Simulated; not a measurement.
What HF and r²SCAN cost for CH5Cl2FGeSi

CH5Cl2FGeSi (SMILES C[SiH](F)[GeH]([Cl])[Cl]) has 11 atoms, and is taken here as neutral and with spin multiplicity 1. A run at the r²SCAN-D4/def2-SVP level (139 basis functions) needed 1.9 s, on 2 threads of an AMD EPYC 9R45 (Zen 5).

Neighbour distances include: Ge–Cl 2.13 to 2.14 Å, Ge–Si 2.39 Å, Si–F 1.61 Å, Si–C 1.89 Å. Single points, computed with an electronic-structure code. Each one ran with 2 threads of an AMD EPYC 9R45 (Zen 5).

Method     Basis                     Energy (hartree)  Wall time  Notes
r²SCAN-D4  def2-SVP (139 functions)  −3427.11238       1.9 s      no search from other starts
HF         STO-3G (60 functions)     −3385.05818       0.34 s

No ratio is drawn from the two times, since the runs differ in settings.

The r²SCAN-D4/def2-SVP run was launched with:
    dft run input.yaml --threads 2 --pin off --max-ram 4350MiB --events-out events.jsonl --progress --plain --runs-dir runs

Times are wall-clock times, each measured once on a shared host, where other jobs can slow it. The times of the program are those of a development build of December 2026. Unless noted, its times include a search for a lower state from other starts. The results hold for the settings shown, and need not be converged.
